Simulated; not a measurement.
# The cost of calculations on CH4AlFS

CH4AlFS has 8 atoms, and is taken here as neutral and with spin multiplicity 1. A run at the r²SCAN-D4/def2-SVP level (84 basis functions) finished in 1.8 s, on 2 threads of an Intel Xeon at 2.5 GHz (Skylake/Cascade Lake). Every run below took under ten seconds.

Neighbour distances include: Al–S 2.40 Å, C–S 1.66 Å, Al–F 1.65 Å, Al–C 2.01 Å. No bond of normal length joins CH2AlFS, H and H, which come within 0.84 Å. Single points, run with an electronic-structure code. Each run used 2 threads of an Intel Xeon at 2.5 GHz (Skylake/Cascade Lake).

| Method | Basis | Energy (hartree) | Wall time | Notes |
| --- | --- | --- | --- | --- |
| r²SCAN-D4 | def2-SVP (84 functions) | −780.53958 | 1.8 s | no search from other starts |
| HF | STO-3G (32 functions) | −769.86263 | 0.27 s |  |

No cost ratio is given, since the runs differ in settings.

The r²SCAN-D4/def2-SVP run was launched with `dft run input.yaml --threads 2 --pin off --max-ram 4350MiB --events-out events.jsonl --progress --plain --runs-dir runs`.

Each time is the wall time of a single run on a shared host, where other jobs can slow it. The times of the program are those of a development build of December 2026. Unless noted, its times include a search for a lower state from other starts. The results hold for the settings shown, and need not be converged.
